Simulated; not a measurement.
# B15: results and run times by method

B15 has 15 atoms, and is taken here with a charge of −1 and with spin multiplicity 1. A run at the PBE0-D4/def2-TZVPD level (555 basis functions) finished in 42 s, on 4 threads of an Arm Neoverse V1, building on an earlier run. Every run below took under a minute.

Neighbour distances: B–B 1.54 to 1.85 Å. Single points, computed with an electronic-structure code. Settings: def2-TZVPD (555 functions); no search from other starts; started from an earlier run. Each run used 4 threads of an Arm Neoverse V1.

| Method | Energy (hartree) | HOMO–LUMO gap (eV) | Wall time | Notes |
| --- | --- | --- | --- | --- |
| PBE-D4 | −372.12080 | 0.61 | 28 s | also forces |
| r²SCAN-D4 | −372.44261 | 0.81 | 33 s |  |
| PBE0-D4 | −372.16088 | 2.07 | 42 s |  |

No ratio to PBE-D4 is drawn for r²SCAN-D4 or PBE0-D4, since the runs differ in settings.

The PBE0-D4 run was launched with `dft run in.yaml --threads 4 --pin off --events-out ev --progress --plain --max-ram 6963MiB`.

Times are wall-clock times, each measured once on a shared host, where other jobs can slow it. The times of the program are those of a development build of December 2026. Results belong to these settings; their convergence is not shown here.
